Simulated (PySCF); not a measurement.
# C5H4ClO at 2 levels of theory: results, times and hardware

C5H4ClO (SMILES Clc1cc[o+]cc1) has 11 atoms, and is taken here with a charge of +1 and with spin multiplicity 1. An NMR calculation at the PBE0/pcSseg-1 level (146 basis functions) finished in 10 s in PySCF, on 1 thread of an AMD EPYC 7B13 (Zen 3). Every run below took under a minute.

Neighbour distances: C–Cl 1.68 Å, C–O 1.32 Å, C–C 1.37 to 1.41 Å, C–H 1.09 Å. TDDFT calculation with polarisability, computed with PySCF 2.14.0 (with in-house routines). Settings: def2-SVPD (182 functions); density fitting; continuum solvent, cyclohexane. CAM-B3LYP (6 singlets) took 18 s on 1 thread of an AMD EPYC 7B13 (Zen 3). Result: lowest singlet excitation 5.24 eV, HOMO–LUMO gap 8.18 eV.

The geometry is the same as above. NMR calculation, run with PySCF 2.14.0 (with in-house routines). Settings: pcSseg-1 (146 functions); density fitting; continuum solvent, dimethylsulfoxide. PBE0 took 10 s on 1 thread of an AMD EPYC 7B13 (Zen 3). Result: mean C shielding 24.9 ppm, mean H shielding 22.36 ppm, HOMO–LUMO gap 5.99 eV.

Each time is the wall time of a single run on a host shared with other jobs, which makes it rough. The results hold for the settings shown, and need not be converged.
